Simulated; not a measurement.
Timings for C2HKLi: r²SCAN, CCSD(T) and more

C2HKLi has 5 atoms, and is taken here with a charge of +1 and with spin multiplicity 1. A run at the CCSD(T)/def2-TZVPP level (128 basis functions) needed 29 s, on 1 thread of an Arm Neoverse N1. Every run below took under a minute.

Neighbour distances: K–C 2.80 to 3.05 Å, C–C 1.24 Å, Li–C 1.93 Å, C–H 1.08 Å. Single points, computed with an electronic-structure code. Hardware for each run: 1 thread of an Arm Neoverse N1.

Method   Basis                       Energy (hartree)  Correlation energy (hartree)  HOMO–LUMO gap (eV)  Wall time  Notes
PBE0     def2-TZVPD (136 functions)  −683.79291        –                             6.66                8.4 s      also forces
CCSD(T)  def2-TZVPP (128 functions)  −683.32106        −0.54310                      –                   29 s       7 frozen orbitals

No cost ratio is given, since the runs differ in settings.

Another geometry was used too. Neighbour distances: K–C 2.64 to 2.90 Å, C–C 1.21 Å, Li–C 1.92 Å, C–H 1.07 Å. Single point, run with an electronic-structure code. Settings: def2-SVP (66 functions); no search from other starts. r²SCAN-D4 took 3.6 s on 1 thread of an Arm Neoverse N1. Result: energy −683.82387 hartree.

The CCSD(T)/def2-TZVPP run was launched with:
    dft run input.yaml --threads 1 --pin off --max-ram 2610MiB --events-out events.jsonl --progress --plain --runs-dir runs

Times are wall-clock times, each measured once on a shared host, where other jobs can slow it. The times of the program are those of a development build of December 2026. Unless noted, its times include a search for a lower state from other starts. The results hold for the settings shown, and need not be converged.
